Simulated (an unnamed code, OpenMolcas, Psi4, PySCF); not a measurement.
# CF3O3S: results and run times by method

CF3O3S (SMILES O=S(=O)([O-])C(F)(F)F) has 8 atoms, and is taken here with a charge of −1 and with spin multiplicity 1. A run at the CCSD(T)/def2-SVPD level (185 basis functions) needed 2.4 min in the unnamed code, on 4 threads of an Arm Neoverse V2.

Neighbour distances: S–O 1.45 Å, C–S 1.85 Å, C–F 1.34 Å. Single points, computed with the unnamed code.

| Method | Basis | Energy (hartree) | Correlation energy (hartree) | HOMO–LUMO gap (eV) | Wall time | Hardware | Notes |
| --- | --- | --- | --- | --- | --- | --- | --- |
| LDA | def2-TZVPPD (328 functions) | −956.72233 | – | 5.11 | 2.7 s | 4 threads, Arm Neoverse V2 |  |
| BLYP-D4 | def2-TZVPPD (328 functions) | −961.82345 | – | 4.68 | 5.5 s | 4 threads, Arm Neoverse V2 |  |
| B97M-V | def2-TZVPPD (328 functions) | −961.58576 | – | 5.37 | 18 s | 4 threads, Arm Neoverse V2 |  |
| r²SCAN-D4 | def2-TZVPPD (328 functions) | −961.60406 | – | 5.76 | 10 s | 4 threads, Arm Neoverse V2 | also forces |
| HF | def2-SVP (116 functions) | −957.69426 | – | 19.37 | 9.3 s | 1 thread, Arm Neoverse V2 | also forces |
| HSE06-D4 | def2-TZVPPD (328 functions) | −961.14403 | – | 6.28 | 9.0 s | 4 threads, Arm Neoverse V2 |  |
| PBE0-D4 | def2-TZVPPD (328 functions) | −961.17454 | – | 6.96 | 8.0 s | 4 threads, Arm Neoverse V2 |  |
| ωB97X-V | def2-TZVPPD (328 functions) | −961.61745 | – | 10.35 | 18 s | 4 threads, Arm Neoverse V2 |  |
| B2PLYP | def2-TZVPPD (328 functions) | −961.41560 | – | – | 16 s | 4 threads, Arm Neoverse V2 | 12 frozen orbitals |
| MP2 | def2-TZVPPD (328 functions) | −960.43261 | −1.81104 | – | 11 s | 4 threads, Arm Neoverse V2 | 12 frozen orbitals |
| RPA@PBE | def2-TZVPPD (328 functions) | −961.19276 | −2.69274 | – | 16 s | 4 threads, Arm Neoverse V2 | 12 frozen orbitals |
| CCSD(T) | def2-SVPD (185 functions) | −959.25466 | −1.49826 | – | 2.4 min | 4 threads, Arm Neoverse V2 | 12 frozen orbitals |

At the same numerical settings on the same kind of machine, B2PLYP/def2-TZVPPD took about 6.0 times as long as LDA/def2-TZVPPD, MP2/def2-TZVPPD about 4.1 times and RPA@PBE/def2-TZVPPD about 6.0 times. No ratio to LDA/def2-TZVPPD is drawn for r²SCAN-D4/def2-TZVPPD or CCSD(T)/def2-SVPD, since the runs differ in settings.

The geometry is the same as above. Single points, computed with Psi4 1.11. Settings: def2-SVP (116 functions).

| Method | Energy (hartree) | Correlation energy (hartree) | HOMO–LUMO gap (eV) | Hardware | Notes |
| --- | --- | --- | --- | --- | --- |
| PBE | −960.23853 | – | 7.43 | 1 thread, Intel Xeon 6975P-C (Granite Rapids) | also forces |
| r²SCAN | −960.68064 | – | 8.23 | 1 thread, AMD EPYC 7R43 (Zen 3) | also forces |
| HF | −957.69426 | – | 19.37 | 1 thread, Intel Xeon 6975P-C (Granite Rapids) | also forces |
| PBE0 | −960.25746 | – | 10.38 | 1 thread, AMD EPYC 7R43 (Zen 3) |  |
| DSD-PBEP86 | −959.66157 | – | – | 1 thread, Intel Xeon Platinum 8375C (Ice Lake) | 12 frozen orbitals; density fitting for correlation |
| MP2 | −959.05823 | −1.36397 | – | 1 thread, Intel Xeon 6975P-C (Granite Rapids) | 12 frozen orbitals |
| MP3 | −959.04699 | −1.35273 | – | 1 thread, Intel Xeon Platinum 8375C (Ice Lake) | 12 frozen orbitals |
| CCSD | −959.06775 | −1.37349 | – | 1 thread, Intel Xeon 6975P-C (Granite Rapids) | 12 frozen orbitals |

MP2 gives 99 % of the correlation energy of CCSD.

The geometry is the same as above. Single points, computed with PySCF 2.14.0. Settings: def2-SVP (116 functions). Hardware for each run: 1 thread of an Arm Neoverse N1.

| Method | Energy (hartree) | HOMO–LUMO gap (eV) | Notes |
| --- | --- | --- | --- |
| PBE | −960.23853 | 7.43 |  |
| r²SCAN | −960.68062 | 8.23 |  |
| PBE0 | −960.25746 | 10.38 |  |
| B2PLYP | −960.35458 | – | 12 frozen orbitals |

The geometry is the same as above. Single points, computed with OpenMolcas 26.06. Settings: def2-SVP (116 functions). Each one ran with 1 thread of an AMD EPYC (Zen 3).

| Method | Energy (hartree) | Correlation energy (hartree) | HOMO–LUMO gap (eV) | Notes |
| --- | --- | --- | --- | --- |
| PBE | −960.23853 | – | 7.43 | also forces |
| r²SCAN | −960.68059 | – | 8.23 | also forces |
| HF | −957.69426 | – | 19.37 | also forces |
| PBE0 | −960.25746 | – | 10.38 | also forces |
| B2PLYP | −960.35458 | – | – | 12 frozen orbitals |
| MP2 | −959.05823 | −1.36397 | – | 12 frozen orbitals |

The CCSD(T)/def2-SVPD run was launched with `dft run in.yaml --threads 4 --pin off --events-out ev --progress --plain --max-ram 11315MiB`.

Times are wall-clock times, each measured once on a shared host, where other jobs can slow it. The unnamed code was a development build of December 2026, and later builds may differ in speed. Unless noted, its times include a search for a lower state from other starts. The results hold for the settings shown, and need not be converged.
